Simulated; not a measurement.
# What LDA and CCSD(T) cost for C3H6S2

C3H6S2 (SMILES CCC(=S)S) has 11 atoms, and is taken here as neutral and with spin multiplicity 1. A run at the CCSD(T)/def2-TZVPP level (261 basis functions) needed 2.0 min, on 4 threads of an Arm Neoverse V2.

Neighbour distances: C–S 1.62 to 1.74 Å, C–C 1.51 Å, S–H 1.34 Å, C–H 1.09 to 1.10 Å. Single points, computed with an electronic-structure code. Hardware for each run: 4 threads of an Arm Neoverse V2.

| Method | Basis | Energy (hartree) | Correlation energy (hartree) | HOMO–LUMO gap (eV) | Dipole (D) | Wall time | Notes |
| --- | --- | --- | --- | --- | --- | --- | --- |
| LDA | def2-TZVPP (261 functions) | −910.52996 | – | 2.46 | – | 1.1 s |  |
| BLYP-D4 | def2-TZVPP (261 functions) | −914.33104 | – | 2.47 | – | 1.9 s |  |
| B97M-V | def2-TZVPP (261 functions) | −914.17793 | – | 2.94 | – | 8.0 s |  |
| r²SCAN-D4 | def2-TZVPP (261 functions) | −914.25126 | – | 2.80 | 1.86 | 4.2 s | also forces |
| HSE06-D4 | def2-TZVPP (261 functions) | −913.93774 | – | 3.75 | – | 2.9 s |  |
| PBE0-D4 | def2-TZVPP (261 functions) | −913.96005 | – | 4.53 | – | 2.7 s |  |
| r²SCANh-D4 | def2-TZVPP (261 functions) | −914.24175 | – | 3.57 | – | 4.4 s |  |
| PBE-QIDH | def2-TZVPP (261 functions) | −913.76194 | – | – | – | 5.5 s | 13 frozen orbitals |
| MP2 | def2-QZVPP (491 functions) | −913.16107 | −0.92373 | – | – | 21 s | 13 frozen orbitals |
| RPA@PBE | def2-TZVPP (261 functions) | −913.58591 | −1.43602 | – | – | 4.3 s | 13 frozen orbitals |
| CCSD(T) | def2-TZVPP (261 functions) | −913.16674 | −0.95707 | – | – | 2.0 min | 13 frozen orbitals |

At the same numerical settings on the same kind of machine, PBE-QIDH/def2-TZVPP took about 5.0 times as long as LDA/def2-TZVPP, RPA@PBE/def2-TZVPP about 3.9 times and CCSD(T)/def2-TZVPP about 110 times. No ratio to LDA/def2-TZVPP is drawn for r²SCAN-D4/def2-TZVPP or MP2/def2-QZVPP, since the runs differ in settings.

The CCSD(T)/def2-TZVPP run was launched with `dft run in.yaml --threads 4 --pin off --events-out ev --progress --plain --max-ram 10444MiB`.

Times are wall-clock times, each measured once on a shared host, where other jobs can slow it. The times of the program are those of a development build of December 2026. Unless noted, its times include a search for a lower state from other starts. The results hold for the settings shown, and need not be converged.
